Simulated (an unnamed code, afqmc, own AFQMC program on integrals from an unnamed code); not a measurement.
# HfH2SeOF: results and run times by method

HfH2SeOF has 6 atoms, and is taken here as neutral and with spin multiplicity 4, which need not be its ground state. A run at the AFQMC/CISD/def2-TZVP level (162 basis functions) finished in afqmc, on one NVIDIA H100 GPU and 4 threads of an AMD EPYC 7R13 (Zen 3), building on an earlier run.

Neighbour distances include: Hf–Se 2.73 Å, Hf–F 1.93 Å, Hf–O 1.93 Å, Se–H 1.56 Å. Single points, computed with the unnamed code. Settings: unrestricted; core potential.

| Method | Basis | Energy (hartree) | Correlation energy (hartree) | Wall time | Hardware | Notes |
| --- | --- | --- | --- | --- | --- | --- |
| PBE | def2-TZVP (162 functions) | −2625.45566 | – | 7.0 s | 2 threads, AMD EPYC 7R13 (Zen 3) |  |
| r²SCAN | def2-TZVP (162 functions) | −2625.90579 | – | 15 s | 2 threads, AMD EPYC 7R13 (Zen 3) |  |
| B3LYP | def2-TZVP (162 functions) | −2626.02003 | – | 8.0 s | 2 threads, AMD EPYC 7R13 (Zen 3) |  |
| PBE0 | def2-TZVP (162 functions) | −2625.49160 | – | 9.0 s | 2 threads, AMD EPYC 7R13 (Zen 3) |  |
| ωB97M-V | def2-TZVP (162 functions) | −2625.69405 | – | 55 s | 2 threads, AMD EPYC 7R13 (Zen 3) |  |
| B2PLYP | def2-TZVP (162 functions) | −2625.27409 | – | 16 s | 2 threads, AMD EPYC 7R13 (Zen 3) | 20 frozen orbitals |
| CCSD(T) | def2-TZVPP (194 functions) | −2623.72048 | −0.77261 | 8.0 s | 1 × NVIDIA H100 + 2 threads, AMD EPYC 7R13 (Zen 3) | 20 frozen orbitals |
| CCSD(T) | def2-QZVPP (344 functions) | −2623.83653 | −0.83205 | 30 s | 1 × NVIDIA H100 + 2 threads, AMD EPYC 7R13 (Zen 3) | 20 frozen orbitals |

No ratio to PBE/def2-TZVP is drawn for the higher levels, because of different hardware or settings or searches for a lower state.

The geometry is the same as above. Single point, run with afqmc (an in-house AFQMC program). Settings: def2-TZVP (162 functions); unrestricted; 25 correlated electrons; integrals made beforehand. AFQMC/CISD (phaseless, with the CISD trial state; statistical error 0.59 millihartree) result: energy −2623.70113 hartree.

The AFQMC/CISD/def2-TZVP run was launched with `afqmc ham --method phaseless --trial cisd --walkers 400 --populations 10 --least-time 60 --time-step 0.005 --steps-per-block 50 --equilibration-blocks 40 --max-blocks 4000 --target-error 0.0003 --factor-cut 1e-05 --start spin_pure --seed 5009 --release-times 0.24,0.48,0.8,1.2 --release-step 0.04 --release-every 5 --taylor-order 6`.

Each time is the wall time of a single run on a shared host, where other jobs can slow it. Other jobs may have used the GPU too. The times of the unnamed code are those of a development build of December 2026. Unless noted, its times include a search for a lower state from other starts. Results belong to these settings; their convergence is not shown here.
